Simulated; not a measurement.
# C2H6BrNSi2 at 3 levels of theory: results, times and hardware

C2H6BrNSi2 (SMILES C#CN([SiH3])[SiH2]Br) has 12 atoms, and is taken here as neutral and with spin multiplicity 1. A run at the CCSD(T)/def2-SVP level (140 basis functions) finished in 13 s, on 2 threads of an Intel Xeon 6975P-C (Granite Rapids). Every run below took under a minute.

Neighbour distances include: Si–Br 2.24 Å, Si–N 1.77 to 1.79 Å, C–N 1.36 Å, C–C 1.23 Å. Single points, computed with an electronic-structure code. Hardware for each run: 2 threads of an Intel Xeon 6975P-C (Granite Rapids).

| Method | Basis | Energy (hartree) | Correlation energy (hartree) | Wall time | Notes |
| --- | --- | --- | --- | --- | --- |
| MP2 | def2-TZVPP (309 functions) | −3285.08289 | −1.02816 | 9.6 s | 22 frozen orbitals |
| CCSD(T) | def2-SVP (140 functions) | −3284.29951 | −0.92060 | 13 s | 22 frozen orbitals |

No ratio is drawn from the two times, since the runs differ in settings.

Another geometry was used too. Neighbour distances include: Si–Br 2.21 Å, Si–N 1.73 to 1.76 Å, C–N 1.35 Å, C–C 1.20 Å. Single point, computed with an electronic-structure code. Settings: def2-SVP (140 functions); no search from other starts. r²SCAN-D4 took 1.7 s on 2 threads of an Intel Xeon 6975P-C (Granite Rapids). Result: energy −3286.97909 hartree, HOMO–LUMO gap 5.34 eV.

The CCSD(T)/def2-SVP run was launched with `dft run input.yaml --threads 2 --pin off --max-ram 5220MiB --events-out events.jsonl --progress --plain --runs-dir runs`.

Each time is the wall time of a single run on a shared host, where other jobs can slow it. The times of the program are those of a development build of December 2026. Unless noted, its times include a search for a lower state from other starts. The results hold for the settings shown, and need not be converged.
